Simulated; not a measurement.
Li63ZnS32: results and run times by method

The system is a supercell of composition Li63ZnS32 with a charge of +1 per cell. A run at the HSE06 level (96 atoms, 1×1×1 shifted k mesh) needed 19 s, on one NVIDIA GB200 GPU and 8 threads of an Arm Neoverse V2. Every run below took under a minute.

Cell: 96 atoms, edges of 11.314 Å, angles of 90°, 15.09 Å³ per atom. Single point with forces, populations and analysis of states, computed with an electronic-structure code. Settings: plane waves to 420 eV with PAW; a 1×1×1 shifted k mesh; no spin polarisation; symmetry off. HSE06 took 19 s on one NVIDIA GB200 GPU and 8 threads of an Arm Neoverse V2. Result: gap 4.92 eV, largest force 0.078 eV/Å.

Starting cell: 96 atoms, edges of 11.314 Å, angles of 90°, 15.09 Å³ per atom. Its atoms' positions may differ from those above. Relaxation of the atoms, computed with an electronic-structure code. Further output: populations. Settings: plane waves to 420 eV with PAW; a 1×1×1 shifted k mesh; no spin polarisation; symmetry off. PBEsol took 3.1 s on one NVIDIA GB200 GPU and 8 threads of an Arm Neoverse V2. Result: gap 3.76 eV.

The HSE06 run was launched with:
    dft run in.yaml --threads 8 --pin off --max-ram 118750MiB --runs-dir r --events-out ev --progress --plain --backend cuda --devices 0, --max-vram 170GiB

Times are wall-clock times, each measured once on a host shared with other jobs, which makes it rough. Other jobs may have used the GPU too. The times of the program are those of a development build of December 2026. Gaps lie between the cell's highest filled and lowest empty level on the k mesh. The results hold for the settings shown, and need not be converged.
